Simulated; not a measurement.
# Timings for CH5GaO: PBE, CCSD(T) and more

CH5GaO has 8 atoms, and is taken here as neutral and with spin multiplicity 1. A run at the CCSD(T)/def2-TZVPP level (180 basis functions) took 54 s, on 2 threads of an Intel Xeon Platinum 8259CL (Cascade Lake). Every run below took under a minute.

Neighbour distances include: Ga–O 2.18 Å, Ga–C 1.79 Å, Ga–H 1.54 Å, O–H 0.96 to 0.97 Å. Single points, run with an electronic-structure code. Settings: def2-TZVPP (180 functions). Each run used 2 threads of an Intel Xeon Platinum 8259CL (Cascade Lake).
- PBE-D4: 2.4 s; energy −2040.75139 hartree
- r²SCAN-D4: 3.8 s; energy −2041.10492 hartree
- B3LYP-D4: 3.2 s; energy −2041.24203 hartree
- PBE0-D4: 3.2 s; energy −2040.79311 hartree, HOMO–LUMO gap 4.41 eV
- ωB97M-V: 11 s; energy −2041.01746 hartree
- CCSD(T) (11 frozen orbitals): 54 s; energy −2039.57511 hartree, correlation energy −0.71322 hartree

With matching settings and hardware, r²SCAN-D4 took about 1.6 times as long as PBE-D4, ωB97M-V about 4.5 times and CCSD(T) about 23 times.

The CCSD(T) run was launched with `dft run in.yaml --threads 2 --pin off --events-out ev --progress --plain --max-ram 4352MiB`.

Times are wall-clock times, each measured once on a host shared with other jobs, which makes it rough. The program was a development build of December 2026, and later builds may differ in speed. Unless noted, its times include a search for a lower state from other starts. Results belong to these settings; their convergence is not shown here.
